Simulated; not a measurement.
# Timings for C2H6O2Sn: PBE, CCSD(T) and more

C2H6O2Sn (SMILES OC(O)=[CH][SnH3]) has 11 atoms, and is taken here as neutral and with spin multiplicity 1. A run at the CCSD(T)/def2-TZVPP level (258 basis functions) needed 4.1 min, on 4 threads of an Arm Neoverse V2. Every run below took under five minutes.

Neighbour distances include: Sn–C 2.09 Å, C–O 1.34 to 1.35 Å, C–C 1.34 Å, Sn–H 1.71 to 1.73 Å. Single points, computed with an electronic-structure code. Settings: core potential. Each one ran with 4 threads of an Arm Neoverse V2.

| Method | Basis | Energy (hartree) | Correlation energy (hartree) | HOMO–LUMO gap (eV) | Dipole (D) | Wall time | Notes |
| --- | --- | --- | --- | --- | --- | --- | --- |
| PBE-D4 | def2-TZVPP (258 functions) | −444.36549 | – | 4.71 | 1.10 | 2.2 s | also forces |
| r²SCAN-D4 | def2-TZVPP (258 functions) | −444.58706 | – | 5.35 | 1.13 | 4.2 s | also forces |
| B3LYP-D4 | def2-TZVPP (258 functions) | −444.71475 | – | 6.22 | 1.06 | 4.1 s | also forces |
| PBE0-D4 | def2-TZVPP (258 functions) | −444.38181 | – | 6.69 | – | 2.5 s |  |
| ωB97X-V | def2-TZVPP (258 functions) | −444.53280 | – | 10.76 | – | 7.0 s |  |
| B2PLYP | def2-TZVPP (258 functions) | −444.24277 | – | – | – | 4.8 s | 8 frozen orbitals |
| MP2 | def2-QZVPP (490 functions) | −443.77536 | −1.40635 | – | – | 19 s | 8 frozen orbitals |
| CCSD(T) | def2-TZVPP (258 functions) | −443.55579 | −1.19907 | – | – | 4.1 min | 8 frozen orbitals |

At the same numerical settings on the same kind of machine, r²SCAN-D4/def2-TZVPP took about 1.8 times as long as PBE-D4/def2-TZVPP, and B3LYP-D4/def2-TZVPP about 1.8 times. No ratio to PBE-D4/def2-TZVPP is drawn for the other higher levels, since the runs differ in settings.

The CCSD(T)/def2-TZVPP run was launched with `dft run in.yaml --threads 4 --pin off --events-out ev --progress --plain --max-ram 10444MiB`.

Each time is the wall time of a single run on a shared host, where other jobs can slow it. The times of the program are those of a development build of December 2026. Unless noted, its times include a search for a lower state from other starts. Results belong to these settings; their convergence is not shown here.
